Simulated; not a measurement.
SiHS: results and run times by method

SiHS (SMILES [Si]#[SH]) has 3 atoms, and is taken here as neutral and with spin multiplicity 2. A run at the CCSD(T)/def2-TZVPP level (98 basis functions) finished in 7.5 s, on 1 thread of an Arm Neoverse V1. Every run below took under ten seconds.

Neighbour distances: Si–S 2.11 Å, S–H 1.35 Å. Single points, computed with an electronic-structure code. Settings: unrestricted. Hardware for each run: 1 thread of an Arm Neoverse V1.

Method   Basis                      Energy (hartree)  Correlation energy (hartree)  Dipole (D)  Wall time  Notes
PBE0     def2-TZVPD (98 functions)  −688.00322        –                             0.88        4.5 s      also forces
CCSD(T)  def2-TZVPP (98 functions)  −687.34098        −0.30236                      –           7.5 s      10 frozen orbitals

No cost ratio is given, since the runs differ in settings.

Another geometry was used too. Neighbour distances: Si–S 2.22 Å, S–H 1.33 Å. Single point, run with an electronic-structure code. Settings: def2-SVP (41 functions); unrestricted; no search from other starts. r²SCAN-D4 took 1.4 s on 1 thread of an Arm Neoverse V1. Result: energy −687.96908 hartree.

The CCSD(T)/def2-TZVPP run was launched with:
    dft run input.yaml --threads 1 --pin off --max-ram 2610MiB --events-out events.jsonl --progress --plain --runs-dir runs

Each time is the wall time of a single run on a host shared with other jobs, which makes it rough. The times of the program are those of a development build of December 2026. Unless noted, its times include a search for a lower state from other starts. Results belong to these settings; their convergence is not shown here.
